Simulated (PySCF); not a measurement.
# How long does CAM-B3LYP take for C6H7FS?

C6H7FS (SMILES C#CC1CC(F)CS1) has 15 atoms, and is taken here as neutral and with spin multiplicity 1. An NMR calculation at the CAM-B3LYP/pcSseg-1 level (178 basis functions) finished in 31 s in PySCF, on 1 thread of an Arm Neoverse V2. Every run below took under a minute.

Neighbour distances: C–S 1.82 to 1.87 Å, C–F 1.38 Å, C–C 1.20 to 1.53 Å, C–H 1.05 to 1.10 Å. NMR calculations, computed with PySCF 2.14.0 (with in-house routines). Settings: pcSseg-1 (178 functions); density fitting. Each run used 1 thread of an Arm Neoverse V2.
- BLYP (continuum solvent, cyclohexane): 14 s; mean C shielding 112.2 ppm, mean H shielding 28.50 ppm, HOMO–LUMO gap 4.53 eV
- CAM-B3LYP (continuum solvent, methanol; also field gradients): 31 s; mean C shielding 120.3 ppm, mean H shielding 28.44 ppm, HOMO–LUMO gap 9.36 eV

No ratio is drawn from the two times, since the runs differ in settings.

Each time is the wall time of a single run on a host shared with other jobs, which makes it rough. The results hold for the settings shown, and need not be converged.
